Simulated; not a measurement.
# The cost of calculations on Ta36N59O

The system is a supercell of composition Ta36N59O with a charge of −1 per cell. A run at the HSE06 level (96 atoms, 1×1×1 k mesh) took 12 min, on 8 threads of an Arm Neoverse V1, building on an earlier run.

Cell: 96 atoms, edges of 11.632, 10.924 and 10.235 Å, angles of 90°, 90° and 110.8°, 12.67 Å³ per atom. Single points with forces, run with an electronic-structure code. Settings: spin-polarised; total moment held. Each one ran with 8 threads of an Arm Neoverse V1.
- PBEsol (plane waves to 420 eV with PAW (an earlier set); 2×2×2 shifted mesh; started from an earlier run; also populations, field gradients and analysis of states): 5.0 min; no gap, largest force 0.303 eV/Å, net moment 2.00 μB
- r²SCAN (plane waves to 500 eV with PAW (an earlier set); 1×1×1 mesh): 74 s; no gap, largest force 0.234 eV/Å, net moment 2.00 μB
- HSE06 (plane waves to 420 eV with PAW (an earlier set); 1×1×1 mesh; started from an earlier run; also populations, field gradients and analysis of states): 12 min; gap 0.20 eV, largest force 0.317 eV/Å, net moment 2.00 μB

No ratio to PBEsol is drawn for r²SCAN or HSE06, since the runs differ in settings. At one k point in this cell, the results of HSE06 may be off.

The HSE06 run was launched with `dft run input.yaml --threads 8 --pin off --max-ram 19783MiB --backend cpu --events-out ev --progress --plain --runs-dir out`.

Times are wall-clock times, each measured once on a shared host, where other jobs can slow it. The times of the program are those of a development build of December 2026. With spin, its times can include a search for a lower state. Gaps lie between the cell's highest filled and lowest empty level on the k mesh. The 1×1×1 mesh is coarse, and a denser one would cost more. The results hold for the settings shown, and need not be converged.
